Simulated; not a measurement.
# How long does CCSD(T) take for C2H6ClSi?

C2H6ClSi has 10 atoms, and is taken here as neutral and with spin multiplicity 2. A run at the CCSD(T)/def2-TZVPP level (230 basis functions) needed 3.4 min, on 8 threads of an Intel Xeon at 2.5 GHz. Every run below took under five minutes.

Neighbour distances include: Si–Cl 2.06 Å, Si–C 1.88 Å, C–C 1.47 Å, Si–H 1.48 to 1.49 Å. The geometry need not be a minimum. Single points, run with an electronic-structure code. Settings: unrestricted. Each run used 8 threads of an Intel Xeon at 2.5 GHz.

| Method | Basis | Energy (hartree) | Correlation energy (hartree) | Wall time | Notes |
| --- | --- | --- | --- | --- | --- |
| LDA | def2-TZVPP (230 functions) | −826.13567 | – | 5.0 s |  |
| PBE-D4 | def2-TZVPP (230 functions) | −829.11112 | – | 7.0 s |  |
| B97M-V | def2-TZVPP (230 functions) | −829.37056 | – | 15 s |  |
| r²SCAN-D4 | def2-TZVPP (230 functions) | −829.45937 | – | 11 s |  |
| HF | STO-3G (34 functions) | −818.50366 | – | 0.45 s |  |
| B3LYP-D4 | def2-TZVPP (230 functions) | −829.61591 | – | 10 s |  |
| PBE0-D4 | def2-TZVPP (230 functions) | −829.19474 | – | 11 s |  |
| ωB97M-V | def2-TZVPP (230 functions) | −829.46453 | – | 17 s |  |
| PBE-QIDH | def2-TZVPP (230 functions) | −829.00881 | – | 13 s | 12 frozen orbitals |
| MP2 | def2-QZVPP (434 functions) | −828.43661 | −0.68248 | 27 s | 12 frozen orbitals |
| RPA@PBE | def2-TZVPP (230 functions) | −828.79130 | −1.11165 | 14 s | 12 frozen orbitals |
| CCSD(T) | def2-TZVPP (230 functions) | −828.44573 | −0.71718 | 3.4 min | 12 frozen orbitals |

No ratio to PBE-D4/def2-TZVPP is drawn for the higher levels, because of different settings or searches for a lower state.

The CCSD(T)/def2-TZVPP run was launched with `dft run in.yaml --threads 8 --pin off --events-out ev --progress --plain --max-ram 19148MiB`.

Each time is the wall time of a single run on a shared host, where other jobs can slow it. The times of the program are those of a development build of December 2026. Unless noted, its times include a search for a lower state from other starts. The results hold for the settings shown, and need not be converged.
